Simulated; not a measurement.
# Na4I4: results and run times by method

Na4I4 has 8 atoms, and is taken here as neutral and with spin multiplicity 1. A run at the RPA@PBE/def2-TZVP level (328 basis functions) finished in 36 s, on 4 threads of an Arm Neoverse V2, building on an earlier run.

Neighbour distances: Na–I 2.90 Å. Single points, computed with an electronic-structure code. Settings: def2-TZVP (328 functions); no search from other starts; core potential; started from an earlier run. Each one ran with 4 threads of an Arm Neoverse V2.
- PBE-D4 (also forces): 9.5 s; energy −1839.93900 hartree, HOMO–LUMO gap 4.00 eV
- r²SCAN-D4: 16 s; energy −1840.81162 hartree, HOMO–LUMO gap 4.77 eV
- PBE0-D4: 20 s; energy −1840.11453 hartree, HOMO–LUMO gap 5.66 eV
- PBE-QIDH (20 frozen orbitals): 31 s; energy −1839.36360 hartree
- MP2 (20 frozen orbitals): 21 s; energy −1837.22282 hartree, correlation energy −2.67083 hartree
- RPA@PBE (20 frozen orbitals): 36 s; energy −1837.96611 hartree, correlation energy −3.46615 hartree

No ratio to PBE-D4 is drawn for the higher levels, since the runs differ in settings.

The RPA@PBE run was launched with `dft run in.yaml --threads 4 --pin off --events-out ev --progress --plain --max-ram 4787MiB`.

Times are wall-clock times, each measured once on a shared host, where other jobs can slow it. The program was a development build of December 2026, and later builds may differ in speed. The results hold for the settings shown, and need not be converged.
